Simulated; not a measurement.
Timings for Si53F: PBE, HSE06 and more

The system is a supercell of composition Si53F with a charge of +2 per cell. A run at the HSE06 level (54 atoms, 1×1×1 shifted k mesh) finished in 4.4 min, on 8 threads of an Arm Neoverse V2, building on an earlier run. Every run below took under five minutes.

Cell: 54 atoms, edges of 11.603 Å, angles of 60°, 20.46 Å³ per atom. Single points with forces, computed with an electronic-structure code. Settings: spin-polarised; total moment held. Each run used 8 threads of an Arm Neoverse V2.

Method  Basis                         k mesh         Gap (eV)  Largest force (eV/Å)  Net moment (μB)  Wall time  Notes
PBE     PAW (an earlier set), 420 eV  2×2×2 shifted  0.04      0.036                 1.00             28 s       started from an earlier run; also populations, field gradients and analysis of states
r²SCAN  PAW (an earlier set), 500 eV  2×2×2 shifted  0.10      0.463                 1.00             2.1 min
HSE06   PAW (an earlier set), 420 eV  1×1×1 shifted  0.44      0.569                 1.00             4.4 min    started from an earlier run; also populations, field gradients and analysis of states

No ratio to PBE is drawn for r²SCAN or HSE06, since the runs differ in settings. At one k point in this cell, the results of HSE06 may be off.

The HSE06 run was launched with:
    dft run input.yaml --threads 8 --pin off --max-ram 18841MiB --backend cpu --events-out ev --progress --plain --runs-dir out

Times are wall-clock times, each measured once on a host shared with other jobs, which makes it rough. The times of the program are those of a development build of December 2026. With spin, its times can include a search for a lower state. Gaps lie between the cell's highest filled and lowest empty level on the k mesh. The results hold for the settings shown, and need not be converged.
